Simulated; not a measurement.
# What PBE and PBE0 cost for CuNH4S

CuNH4S has 7 atoms, and is taken here with a charge of +1 and with spin multiplicity 2. A run at the PBE0-D4/def2-TZVP level (137 basis functions) needed 4.5 s, on 4 threads of an Arm Neoverse N1, building on an earlier run. Every run below took under ten seconds.

Neighbour distances: Cu–S 2.10 Å, Cu–N 1.94 Å, S–H 1.35 Å, N–H 1.02 Å. Single points, run with an electronic-structure code. Settings: def2-TZVP (137 functions); unrestricted; no search from other starts; started from an earlier run. Each run used 4 threads of an Arm Neoverse N1.
- PBE-D4: 3.0 s; energy −2095.22869 hartree
- r²SCAN-D4: 7.5 s; energy −2095.63840 hartree
- PBE0-D4: 4.5 s; energy −2095.25615 hartree

No ratio to PBE-D4 is drawn for r²SCAN-D4 or PBE0-D4, because of a start from an earlier run.

The PBE0-D4 run was launched with `dft run in.yaml --threads 4 --pin off --events-out ev --progress --plain --max-ram 3916MiB`.

Times are wall-clock times, each measured once on a shared host, where other jobs can slow it. The times of the program are those of a development build of December 2026. The results hold for the settings shown, and need not be converged.
